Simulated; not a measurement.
# What PBE and PBE0 cost for C10H6CrF12O6

C10H6CrF12O6 has 35 atoms, and is taken here with a charge of +1 and with spin multiplicity 6, which need not be its ground state. A run at the PBE0-D4/def2-TZVP level (949 basis functions) needed 34 s, on one NVIDIA H100 GPU and 2 threads of an AMD EPYC 7R13 (Zen 3). Every run below took under a minute.

Neighbour distances include: Cr–O 1.97 to 2.44 Å, C–F 1.34 to 1.35 Å, C–O 1.27 to 1.28 Å, C–C 1.40 to 1.54 Å. Single points, computed with an electronic-structure code. Settings: def2-TZVP (949 functions); unrestricted; no search from other starts; density fitting. Hardware for each run: one NVIDIA H100 GPU and 2 threads of an AMD EPYC 7R13 (Zen 3).

| Method | Energy (hartree) | Wall time | Notes |
| --- | --- | --- | --- |
| PBE-D4 | −3077.14010 | 21 s | started from an earlier run |
| r²SCAN-D4 | −3078.45940 | 33 s | started from an earlier run |
| PBE0-D4 | −3077.10645 | 34 s |  |

No ratio to PBE-D4 is drawn for r²SCAN-D4 or PBE0-D4, because of different settings or a start from an earlier run.

The PBE0-D4 run was launched with `dft run in.yaml --threads 2 --pin off --events-out ev --progress --plain --max-ram 32768MiB --backend cuda --devices 0, --max-vram 18GiB`.

Each time is the wall time of a single run on a host shared with other jobs, which makes it rough. Other jobs may have used the GPU too. The program was a development build of December 2026, and later builds may differ in speed. Results belong to these settings; their convergence is not shown here.
